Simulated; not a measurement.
The cost of calculations on CuI

The system is a periodic cell of composition CuI. A run at the HSE06 level (64 atoms, 1×1×1 k mesh) finished in 86 s, on one NVIDIA GB300 GPU and 8 threads of an Arm Neoverse V2.

Cell: 64 atoms, space group F-43m, edges of 11.882 Å, angles of 90°, 26.21 Å³ per atom. Single points with forces, populations and analysis of states, run with an electronic-structure code. Settings: a 1×1×1 k mesh; no spin polarisation. Hardware for each run: one NVIDIA GB300 GPU and 8 threads of an Arm Neoverse V2.

Method  Basis        Gap (eV)  Wall time  Notes
PBEsol  PAW, 420 eV  1.17      5.2 s      also stress
r²SCAN  PAW, 500 eV  1.79      7.5 s
HSE06   PAW, 420 eV  2.78      86 s

No ratio to PBEsol is drawn for r²SCAN or HSE06, since the runs differ in settings. The gap is 1.61 eV wider with HSE06 than with PBEsol.

The HSE06 run was launched with:
    dft run in.yaml --threads 8 --pin off --max-ram 118750MiB --runs-dir r --events-out ev --progress --plain --backend cuda --devices 0,

Each time is the wall time of a single run on a shared host, where other jobs can slow it. Other jobs may have used the GPU too. The times of the program are those of a development build of December 2026. Gaps are read on the k mesh, which can miss the band edges. Results belong to these settings; their convergence is not shown here.
